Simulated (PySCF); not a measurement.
# C8H11Cl at 2 levels of theory: results, times and hardware

C8H11Cl (SMILES C=C1CC=C1C(Cl)CC) has 20 atoms, and is taken here as neutral and with spin multiplicity 1. A run at the PBE0/def2-SVP level (185 basis functions) needed 16 s in PySCF, on 1 thread of an Arm Neoverse V1. Every run below took under a minute.

Neighbour distances: C–Cl 1.81 Å, C–C 1.32 to 1.53 Å, C–H 1.07 to 1.09 Å. Single point, run with PySCF 2.14.0 (with in-house routines). Settings: def2-SVP (185 functions); density fitting; continuum solvent, acetone. PBE0 took 16 s on 1 thread of an Arm Neoverse V1. Result: energy −770.71495 hartree, HOMO–LUMO gap 6.13 eV, dipole 2.76 D.

The geometry is the same as above. NMR calculation, run with PySCF 2.14.0 (with in-house routines). Settings: pcSseg-1 (215 functions); density fitting; continuum solvent, acetone. KT3 took 35 s on 1 thread of an Arm Neoverse V1. Result: mean C shielding 100.5 ppm, mean H shielding 28.55 ppm, HOMO–LUMO gap 4.15 eV.

Each time is the wall time of a single run on a host shared with other jobs, which makes it rough. The results hold for the settings shown, and need not be converged.
